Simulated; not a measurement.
# How long does r²SCAN take for Si4H6O?

Si4H6O (SMILES [O+]1=[SiH][SiH2][SiH-][SiH2]1) has 11 atoms, and is taken here as neutral and with spin multiplicity 1. A run at the r²SCAN-D4/def2-SVP level (116 basis functions) finished in 1.4 s, on 2 threads of an Intel Xeon 6975P-C (Granite Rapids). Every run below took under ten seconds.

Neighbour distances: Si–Si 2.30 to 2.36 Å, Si–O 1.58 to 1.74 Å, Si–H 1.47 to 1.51 Å. Single points, computed with an electronic-structure code. Each one ran with 2 threads of an Intel Xeon 6975P-C (Granite Rapids).

| Method | Basis | Energy (hartree) | HOMO–LUMO gap (eV) | Wall time | Notes |
| --- | --- | --- | --- | --- | --- |
| r²SCAN-D4 | def2-SVP (116 functions) | −1236.20122 | 0.94 | 1.4 s | no search from other starts |
| HF | STO-3G (47 functions) | −1219.66920 | – | 0.16 s |  |

No ratio is drawn from the two times, since the runs differ in settings.

The r²SCAN-D4/def2-SVP run was launched with `dft run input.yaml --threads 2 --pin off --max-ram 4350MiB --events-out events.jsonl --progress --plain --runs-dir runs`.

Times are wall-clock times, each measured once on a host shared with other jobs, which makes it rough. The times of the program are those of a development build of December 2026. Unless noted, its times include a search for a lower state from other starts. Results belong to these settings; their convergence is not shown here.
